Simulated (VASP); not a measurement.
# Timings for CsRb3: PBEsol and r²SCAN

The system is a crystal of composition CsRb3. A run at the r²SCAN level (4 atoms, 8×8×8 k mesh) finished in 72 min in VASP, with 1 MPI rank on an AMD EPYC (Zen 5).

Cell: 4 atoms, space group I4/mmm, edges of 9.079 Å, angles of 131.9°, 131.9° and 70.4°, 101.62 Å³ per atom. Single points with forces, stress and fields on a grid, computed with VASP 6.6.1. Settings: plane waves to 520 eV with PAW (Cs_sv, Rb_sv); an 8×8×8 k mesh; no spin polarisation.
- PBEsol: 9.8 min with 1 MPI rank on an Intel Xeon Platinum 8488C (Sapphire Rapids); no gap, pressure −0.2 GPa
- r²SCAN: 72 min with 1 MPI rank on an AMD EPYC (Zen 5); no gap, pressure 0.0 GPa

No ratio is drawn from the two times, since the runs differ in hardware and settings. The time of r²SCAN includes a first step with PBE, which took 9.0 min.

Each step of the r²SCAN run was launched with `mpirun -np 1 vasp_std > vasp.out`.

Each time is the wall time of a single run on a shared host, where other jobs can slow it. Results belong to these settings; their convergence is not shown here.
